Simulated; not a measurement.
# Al2O3 at 2 levels of theory: results, times and hardware

The system is a crystal of composition Al2O3. A run at the r²SCAN level (20 atoms, 8×2×5 k mesh) took 43 s, on 1 thread of an AMD EPYC 9R14 (Zen 4). Every run below took under a minute.

Cell: 20 atoms, space group P2_1/c, edges of 3.157, 12.017 and 5.203 Å, angles of 90°, 105.6° and 90°, 9.51 Å³ per atom. Single points with forces, stress, populations and fields on a grid, run with an electronic-structure code. Settings: no spin polarisation.

| Method | Basis | k mesh | Gap (eV) | Pressure (GPa) | Largest force (eV/Å) | Wall time | Hardware | Notes |
| --- | --- | --- | --- | --- | --- | --- | --- | --- |
| PBE | PAW, 420 eV | 8×2×6 | 4.46 | 7.0 | 0.140 | 11 s | 4 threads, Arm Neoverse V2 |  |
| r²SCAN | PAW, 500 eV | 8×2×5 | 5.20 | 0.1 | 0.032 | 43 s | 1 thread, AMD EPYC 9R14 (Zen 4) | also field gradients |

No ratio is drawn from the two times, since the runs differ in hardware and settings.

The r²SCAN run was launched with `dft run input.yaml --threads 1 --pin off --max-ram 3072MiB --backend cpu --events-out ev --progress --plain --runs-dir out`.

Times are wall-clock times, each measured once on a shared host, where other jobs can slow it. The program was a development build of December 2026, and later builds may differ in speed. Gaps are read on the k mesh, which can miss the band edges. The results hold for the settings shown, and need not be converged.
